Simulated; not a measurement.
# The cost of calculations on Si2H8SO

Si2H8SO has 12 atoms, and is taken here as neutral and with spin multiplicity 1. A run at the CCSD(T)/def2-TZVPP level (269 basis functions) needed 2.8 min, on 4 threads of an Arm Neoverse V1.

Neighbour distances include: Si–S 2.53 Å, Si–Si 2.33 Å, Si–O 1.87 Å, S–H 1.34 Å. The geometry comes from a search for a transition state. Single points, run with an electronic-structure code. Each one ran with 4 threads of an Arm Neoverse V1.

| Method | Basis | Energy (hartree) | Correlation energy (hartree) | HOMO–LUMO gap (eV) | Wall time | Notes |
| --- | --- | --- | --- | --- | --- | --- |
| BLYP-D4 | def2-TZVPP (269 functions) | −1057.24442 | – | – | 2.4 s |  |
| PBE-D4 | def2-TZVPP (269 functions) | −1056.70979 | – | – | 2.4 s |  |
| B97M-V | def2-TZVPP (269 functions) | −1056.98790 | – | – | 11 s |  |
| r²SCAN-D4 | def2-TZVPP (269 functions) | −1057.14465 | – | – | 4.7 s |  |
| HF | STO-3G (40 functions) | −1042.77699 | – | – | 0.15 s |  |
| B3LYP-D4 | def2-TZVPP (269 functions) | −1057.34495 | – | – | 3.3 s |  |
| PBE0-D4 | def2-TZVPP (269 functions) | −1056.80156 | – | 5.83 | 3.9 s |  |
| ωB97M-V | def2-TZVPP (269 functions) | −1057.14822 | – | – | 11 s |  |
| B2PLYP | def2-TZVPP (269 functions) | −1056.83102 | – | – | 7.0 s | 16 frozen orbitals |
| MP2 | def2-QZVPP (507 functions) | −1055.75843 | −0.77611 | – | 34 s | 16 frozen orbitals |
| RPA@PBE | def2-TZVPP (269 functions) | −1056.14781 | −1.26379 | – | 6.0 s | 16 frozen orbitals |
| CCSD(T) | def2-TZVPP (269 functions) | −1055.76005 | −0.81076 | – | 2.8 min | 16 frozen orbitals |

On like hardware and at like settings, B2PLYP/def2-TZVPP took about 2.9 times as long as PBE-D4/def2-TZVPP, RPA@PBE/def2-TZVPP about 2.5 times and CCSD(T)/def2-TZVPP about 69 times. No ratio to PBE-D4/def2-TZVPP is drawn for MP2/def2-QZVPP, since the runs differ in settings.

The CCSD(T)/def2-TZVPP run was launched with `dft run in.yaml --threads 4 --pin off --events-out ev --progress --plain --max-ram 9574MiB`.

Times are wall-clock times, each measured once on a shared host, where other jobs can slow it. The times of the program are those of a development build of December 2026. Unless noted, its times include a search for a lower state from other starts. The results hold for the settings shown, and need not be converged.
